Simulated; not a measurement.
# What LDA and CCSD(T) cost for C2H8Si2

C2H8Si2 (SMILES [SiH3]C1C[SiH2]1) has 12 atoms, and is taken here as neutral and with spin multiplicity 1. A run at the CCSD(T)/def2-TZVPP level (258 basis functions) needed 91 s, on 4 threads of an Arm Neoverse V1. Every run below took under five minutes.

Neighbour distances: Si–C 1.84 to 1.85 Å, C–C 1.55 Å, Si–H 1.48 to 1.49 Å, C–H 1.09 Å. Single points, computed with an electronic-structure code. Each run used 4 threads of an Arm Neoverse V1.

| Method | Basis | Energy (hartree) | Correlation energy (hartree) | HOMO–LUMO gap (eV) | Dipole (D) | Wall time | Notes |
| --- | --- | --- | --- | --- | --- | --- | --- |
| LDA | def2-TZVPP (258 functions) | −656.90917 | – | 5.11 | – | 1.3 s |  |
| revPBE-D4 | def2-TZVPP (258 functions) | −659.89625 | – | 5.20 | – | 2.1 s |  |
| B97M-V | def2-TZVPP (258 functions) | −659.87163 | – | 5.57 | – | 9.0 s |  |
| r²SCAN-D4 | def2-TZVPP (258 functions) | −659.91197 | – | 5.67 | 1.03 | 4.9 s | also forces |
| HSE06-D4 | def2-TZVPP (258 functions) | −659.65711 | – | 6.29 | – | 3.3 s |  |
| PBE0-D4 | def2-TZVPP (258 functions) | −659.67642 | – | 7.06 | – | 3.0 s |  |
| r²SCANh-D4 | def2-TZVPP (258 functions) | −659.90663 | – | 6.35 | – | 5.5 s |  |
| B2PLYP | def2-TZVPP (258 functions) | −659.69025 | – | – | – | 5.5 s | 12 frozen orbitals |
| MP2 | def2-QZVPP (494 functions) | −658.91969 | −0.63534 | – | – | 23 s | 12 frozen orbitals |
| RPA@PBE | def2-TZVPP (258 functions) | −659.28525 | −1.07419 | – | – | 4.9 s | 12 frozen orbitals |
| CCSD(T) | def2-TZVPP (258 functions) | −658.94009 | −0.67754 | – | – | 91 s | 12 frozen orbitals |

On like hardware and at like settings, B2PLYP/def2-TZVPP took about 4.4 times as long as LDA/def2-TZVPP, RPA@PBE/def2-TZVPP about 3.9 times and CCSD(T)/def2-TZVPP about 72 times. No ratio to LDA/def2-TZVPP is drawn for r²SCAN-D4/def2-TZVPP or MP2/def2-QZVPP, since the runs differ in settings.

Another geometry was used too. Neighbour distances: Si–C 2.30 to 2.32 Å. No bond of normal length joins its 9 pieces, which come within 1.36 Å. The geometry need not be a minimum. Single point, computed with an electronic-structure code. Settings: STO-3G (36 functions). CCSDT (12 frozen orbitals) took 1.5 s on 4 threads of an Arm Neoverse V1. Result: energy −650.40660 hartree, correlation energy −0.46111 hartree.

The CCSD(T)/def2-TZVPP run was launched with `dft run in.yaml --threads 4 --pin off --events-out ev --progress --plain --max-ram 10444MiB`.

Times are wall-clock times, each measured once on a shared host, where other jobs can slow it. The program was a development build of December 2026, and later builds may differ in speed. Unless noted, its times include a search for a lower state from other starts. Results belong to these settings; their convergence is not shown here.
